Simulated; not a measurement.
# What PBE and r²SCAN cost for TeS3

The system is a crystal of composition TeS3. A relaxation of cell and atoms at the r²SCAN level (4 atoms, 12×12×10 k mesh) took 2.8 min, on 1 thread of an AMD EPYC 7R43 (Zen 3). Every run below took under five minutes.

Starting cell: 4 atoms, space group P6/mmm, edges of 4.791, 4.791 and 5.056 Å, angles of 90°, 90° and 120°, 25.13 Å³ per atom. Relaxations of cell and atoms, run with an electronic-structure code. Settings: a 12×12×10 k mesh; no spin polarisation.
- PBE (plane waves to 420 eV with PAW): 73 s on 1 thread of an Arm Neoverse V1; relaxed volume 25.75 Å³/atom, no gap
- r²SCAN (plane waves to 500 eV with PAW; also fields on a grid): 2.8 min on 1 thread of an AMD EPYC 7R43 (Zen 3); relaxed volume 25.12 Å³/atom, no gap

No ratio is drawn from the two times, since the runs differ in hardware and settings.

The r²SCAN run was launched with `dft run input.yaml --threads 1 --pin off --max-ram 2560MiB --backend cpu --events-out ev --progress --plain --runs-dir out`.

Times are wall-clock times, each measured once on a host shared with other jobs, which makes it rough. The times of the program are those of a development build of December 2026. Results belong to these settings; their convergence is not shown here.
